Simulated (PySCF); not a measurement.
# Timings for C5H8BF: PBE0 and B3LYP

C5H8BF (SMILES C=CCC=CBF) has 15 atoms, and is taken here as neutral and with spin multiplicity 1. An NMR calculation at the B3LYP/pcSseg-1 level (159 basis functions) finished in 11 s in PySCF, on 1 thread of an Arm Neoverse V2. Every run below took under a minute.

Neighbour distances include: B–F 1.32 Å, C–C 1.32 to 1.50 Å, B–C 1.54 Å, C–H 1.08 to 1.10 Å. NMR calculations, computed with PySCF 2.14.0 (with in-house routines). Settings: pcSseg-1 (159 functions); density fitting. Each run used 1 thread of an Arm Neoverse V2.
- B3LYP: 11 s; mean C shielding 55.8 ppm, mean H shielding 26.67 ppm, HOMO–LUMO gap 5.86 eV
- PBE0: 12 s; mean C shielding 61.3 ppm, mean H shielding 26.46 ppm, HOMO–LUMO gap 6.29 eV

Each time is the wall time of a single run on a host shared with other jobs, which makes it rough. The results hold for the settings shown, and need not be converged.
